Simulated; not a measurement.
# MgCdTe2 at 2 levels of theory: results, times and hardware

The system is a periodic cell of composition MgCdTe2. A run at the r²SCAN level (64 atoms, 1×1×1 shifted k mesh) finished in 19 s, on one NVIDIA H100 GPU and 4 threads of an AMD EPYC 7R13 (Zen 3).

Cell: 64 atoms, space group P1, edges of 12.925 Å, angles of 90°, 33.74 Å³ per atom. Single point with forces, populations and analysis of states, run with an electronic-structure code. Settings: plane waves to 500 eV with PAW; a 1×1×1 shifted k mesh; no spin polarisation; symmetry off. r²SCAN took 19 s on one NVIDIA H100 GPU and 4 threads of an AMD EPYC 7R13 (Zen 3). Result: gap 2.82 eV, largest force 0.138 eV/Å.

Starting cell: 64 atoms, space group P1, edges of 12.928 Å, angles of 90°, 33.76 Å³ per atom. Relaxation of the atoms and part of the cell, run with an electronic-structure code. Further output: populations. Settings: plane waves to 420 eV with PAW; a 1×1×1 shifted k mesh; no spin polarisation; symmetry off. PBEsol took 21 s on one NVIDIA H100 GPU and 4 threads of an AMD EPYC 7R13 (Zen 3). Result: relaxed volume 33.74 Å³/atom, gap 2.24 eV.

The r²SCAN run was launched with `dft run in.yaml --threads 4 --pin off --max-ram 42750MiB --runs-dir r --events-out ev --progress --plain --backend cuda --devices 0, --max-vram 37GiB`.

Each time is the wall time of a single run on a host shared with other jobs, which makes it rough. Other jobs may have used the GPU too. The program was a development build of December 2026, and later builds may differ in speed. Gaps are read on the k mesh, which can miss the band edges. The results hold for the settings shown, and need not be converged.
